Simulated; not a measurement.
# The cost of calculations on C4H7NSi

C4H7NSi (SMILES NC1=C[SiH2]C=C1) has 13 atoms, and is taken here as neutral and with spin multiplicity 1. A run at the CCSD(T)/def2-SVP level (123 basis functions) needed 8.1 s, on 2 threads of an Intel Xeon 6975P-C (Granite Rapids). Every run below took under ten seconds.

Neighbour distances include: Si–C 1.85 to 1.89 Å, C–N 1.38 Å, C–C 1.35 to 1.50 Å, Si–H 1.50 Å. Single points, computed with an electronic-structure code. Each run used 2 threads of an Intel Xeon 6975P-C (Granite Rapids).

| Method | Basis | Energy (hartree) | Correlation energy (hartree) | Wall time | Notes |
| --- | --- | --- | --- | --- | --- |
| MP2 | def2-TZVPP (295 functions) | −499.95142 | −0.96246 | 8.1 s | 10 frozen orbitals |
| CCSD(T) | def2-SVP (123 functions) | −499.52302 | −0.87221 | 8.1 s | 10 frozen orbitals |

No cost ratio is given, since the runs differ in settings.

Another geometry was used too. Neighbour distances include: Si–C 1.86 to 1.89 Å, C–N 1.38 Å, C–C 1.33 to 1.47 Å, Si–H 1.47 Å. Single point, run with an electronic-structure code. Settings: def2-SVP (123 functions); no search from other starts. r²SCAN-D4 took 1.4 s on 2 threads of an Intel Xeon 6975P-C (Granite Rapids). Result: energy −500.45149 hartree, HOMO–LUMO gap 3.12 eV.

The CCSD(T)/def2-SVP run was launched with `dft run input.yaml --threads 2 --pin off --max-ram 5220MiB --events-out events.jsonl --progress --plain --runs-dir runs`.

Times are wall-clock times, each measured once on a shared host, where other jobs can slow it. The times of the program are those of a development build of December 2026. Unless noted, its times include a search for a lower state from other starts. The results hold for the settings shown, and need not be converged.
